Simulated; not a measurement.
# How long does PBE0 take for Nb3Se6?

Nb3Se6 has 9 atoms, and is taken here with a charge of −1 and with spin multiplicity 1. A run at the PBE0-D4/def2-TZVP level (408 basis functions) needed 28 s, on 4 threads of an AMD EPYC 9R45 (Zen 5). Every run below took under a minute.

Neighbour distances: Nb–Nb 2.58 to 2.97 Å, Nb–Se 2.33 to 2.71 Å, Se–Se 2.38 Å. Single points, computed with an electronic-structure code. Settings: def2-TZVP (408 functions); no search from other starts; core potential. Each run used 4 threads of an AMD EPYC 9R45 (Zen 5).

| Method | Energy (hartree) | HOMO–LUMO gap (eV) | Wall time | Notes |
| --- | --- | --- | --- | --- |
| PBE-D4 | −14578.80628 | 0.17 | 7.5 s | started from an earlier run |
| r²SCAN-D4 | −14580.88280 | 0.36 | 17 s | started from an earlier run |
| PBE0-D4 | −14579.11942 | 1.65 | 28 s |  |

No ratio to PBE-D4 is drawn for r²SCAN-D4 or PBE0-D4, because of different settings or a start from an earlier run.

The PBE0-D4 run was launched with `dft run in.yaml --threads 4 --pin off --events-out ev --progress --plain --max-ram 6963MiB`.

Times are wall-clock times, each measured once on a shared host, where other jobs can slow it. The program was a development build of December 2026, and later builds may differ in speed. The results hold for the settings shown, and need not be converged.
